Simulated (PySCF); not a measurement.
# How long does M06-2X take for C2H2BrF2?

C2H2BrF2 (SMILES F[C](F)CBr) has 7 atoms, and is taken here as neutral and with spin multiplicity 2. A run at the M06-2X/def2-TZVP level (184 basis functions) needed 26 s in PySCF, on 1 thread of an Arm Neoverse V1.

Neighbour distances: C–Br 2.00 Å, C–F 1.31 Å, C–C 1.46 Å, C–H 1.10 Å. Single points, computed with PySCF 2.14.0 (with in-house routines). Settings: unrestricted; density fitting. Each one ran with 1 thread of an Arm Neoverse V1.
- LC-ωPBE (6-31G*, 92 functions): 9.3 s; energy −2850.36403 hartree, dipole 2.15 D
- M06-2X (def2-TZVP, 184 functions): 26 s; energy −2851.24958 hartree, dipole 2.12 D

No ratio is drawn from the two times, since the runs differ in settings.

Each time is the wall time of a single run on a shared host, where other jobs can slow it. Results belong to these settings; their convergence is not shown here.
